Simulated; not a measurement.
# What PBE and r²SCAN cost for YbPdIn2

The system is a periodic cell of composition YbPdIn2. A run at the r²SCAN level (32 atoms, 3×3×2 shifted k mesh) took 50 s, on 8 threads of an Arm Neoverse V1. Every run below took under a minute.

Cell: 32 atoms, space group Cmcm, edges of 8.918, 9.086 and 10.441 Å, angles of 90°, 90° and 119.4°, 23.03 Å³ per atom. Single point with forces, stress and fields on a grid, run with an electronic-structure code. Settings: plane waves to 420 eV with PAW; a 3×3×2 shifted k mesh; no spin polarisation. PBE took 21 s on 8 threads of an Arm Neoverse V2. Result: no gap, pressure 0.0 GPa, largest force 0.034 eV/Å.

Another cell: 32 atoms, space group Cmcm, edges of 8.885, 8.968 and 10.312 Å, angles of 90°, 90° and 119.7°, 22.31 Å³ per atom. Single point with forces and stress, computed with an electronic-structure code. Settings: plane waves to 500 eV with PAW; a 3×3×2 shifted k mesh; no spin polarisation. r²SCAN took 50 s on 8 threads of an Arm Neoverse V1. Result: no gap, pressure 0.0 GPa, largest force 0.043 eV/Å.

The r²SCAN run was launched with `dft run input.yaml --threads 8 --pin off --max-ram 14336MiB --backend cpu --events-out ev --progress --plain --runs-dir out`.

Times are wall-clock times, each measured once on a shared host, where other jobs can slow it. The program was a development build of December 2026, and later builds may differ in speed. The results hold for the settings shown, and need not be converged.
